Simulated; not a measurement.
Si63O: results and run times by method

The system is a supercell of composition Si63O with a charge of −1 per cell. A run at the HSE06 level (64 atoms, 1×1×1 shifted k mesh) needed 35 s, on one NVIDIA GB300 GPU and 8 threads of an Arm Neoverse V2.

Cell: 64 atoms, edges of 10.866 Å, angles of 90°, 20.04 Å³ per atom. Single points with forces, populations and analysis of states, computed with an electronic-structure code. Settings: a 1×1×1 shifted k mesh; spin-polarised; symmetry off. Hardware for each run: one NVIDIA GB300 GPU and 8 threads of an Arm Neoverse V2.

Method  Basis        Gap (eV)  Largest force (eV/Å)  Net moment (μB)  Wall time
r²SCAN  PAW, 500 eV  0.52      0.291                 1.00             8.1 s
HSE06   PAW, 420 eV  0.82      0.331                 1.00             35 s

No ratio is drawn from the two times, since the runs differ in settings. At one k point in this cell, the results of HSE06 may be off.

Starting cell: 64 atoms, edges of 10.866 Å, angles of 90°, 20.04 Å³ per atom. Its atoms' positions may differ from those above. Relaxation of the atoms, run with an electronic-structure code. Further output: populations and analysis of states. Settings: plane waves to 420 eV with PAW; a 1×1×1 shifted k mesh; spin-polarised; symmetry off. HSE06 took 88 s on one NVIDIA GB300 GPU and 8 threads of an Arm Neoverse V2. Result: gap 0.84 eV, net moment 1.00 μB.

At one k point in this cell, the results of HSE06 may be off.

The HSE06 (single point) run was launched with:
    dft run in.yaml --threads 8 --pin off --max-ram 118750MiB --runs-dir r --events-out ev --progress --plain --backend cuda --devices 0,

Times are wall-clock times, each measured once on a host shared with other jobs, which makes it rough. Other jobs may have used the GPU too. The program was a development build of December 2026, and later builds may differ in speed. With spin, its times can include a search for a lower state. Gaps lie between the cell's highest filled and lowest empty level on the k mesh. The results hold for the settings shown, and need not be converged.
